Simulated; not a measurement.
# What PBE and MP2 cost for TiAl6

TiAl6 has 7 atoms, and is taken here with a charge of +1 and with spin multiplicity 4, which need not be its ground state. A run at the MP2/def2-TZVP level (267 basis functions) needed 61 s, on 4 threads of an Arm Neoverse V1, building on an earlier run. Every run below took under five minutes.

Neighbour distances: Ti–Al 2.57 to 2.84 Å, Al–Al 2.49 to 2.82 Å. Single points, run with an electronic-structure code. Settings: unrestricted; no search from other starts. Each run used 4 threads of an Arm Neoverse V1.

| Method | Basis | Energy (hartree) | Correlation energy (hartree) | Wall time | Notes |
| --- | --- | --- | --- | --- | --- |
| PBE-D4 | def2-TZVP (267 functions) | −2302.84077 | – | 15 s | started from an earlier run |
| r²SCAN-D4 | def2-TZVP (267 functions) | −2303.63949 | – | 1.7 min | started from an earlier run |
| HF | STO-3G (72 functions) | −2273.43282 | – | 2.2 s |  |
| PBE0-D4 | def2-TZVP (267 functions) | −2302.94778 | – | 2.3 min | started from an earlier run |
| r²SCANh-D4 | def2-TZVP (267 functions) | −2303.60707 | – | 3.5 min | started from an earlier run |
| MP2 | def2-TZVP (267 functions) | −2300.32440 | −0.68091 | 61 s | 35 frozen orbitals; started from an earlier run |

No ratio to PBE-D4/def2-TZVP is drawn for the higher levels, because of a start from an earlier run. ⟨S²⟩ of the unrestricted determinant reaches 5.54, against 3.75 for a pure spin state.

The MP2/def2-TZVP run was launched with `dft run in.yaml --threads 4 --pin off --events-out ev --progress --plain --max-ram 4787MiB`.

Times are wall-clock times, each measured once on a shared host, where other jobs can slow it. The times of the program are those of a development build of December 2026. The results hold for the settings shown, and need not be converged.
